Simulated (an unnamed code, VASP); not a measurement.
# PtTl2S3: results and run times by method

The system is a crystal of composition PtTl2S3. A relaxation of cell and atoms at the r²SCAN+rVV10 level (6 atoms, 12×12×2 k mesh) took 1.8 min in the unnamed code, on 2 threads of an Arm Neoverse V2.

Starting cell: 6 atoms, space group P-3m1, edges of 3.711, 3.711 and 10.995 Å, angles of 90°, 90° and 120°, 21.86 Å³ per atom. Relaxation of cell and atoms, run with the unnamed code. Further output: fields on a grid. Settings: plane waves to 500 eV with PAW; a 12×12×2 k mesh; no spin polarisation. r²SCAN+rVV10 took 1.8 min on 2 threads of an Arm Neoverse V2. Result: relaxed volume 22.90 Å³/atom, no gap.

The cell is the same as at the start above. Single point with forces and stress, run with VASP 6.6.1. Settings: plane waves to 500 eV with PAW (Pt, S, Tl_d); a 6×6×2 k mesh; no spin polarisation; PBEsol. Result: no gap, pressure −0.1 GPa, largest force 0.023 eV/Å.

The r²SCAN+rVV10 run was launched with `dft run input.yaml --threads 2 --pin off --max-ram 2211MiB --backend cpu --events-out ev --progress --plain --runs-dir out`.

Each time is the wall time of a single run on a host shared with other jobs, which makes it rough. The unnamed code was a development build of December 2026, and later builds may differ in speed. The results hold for the settings shown, and need not be converged.
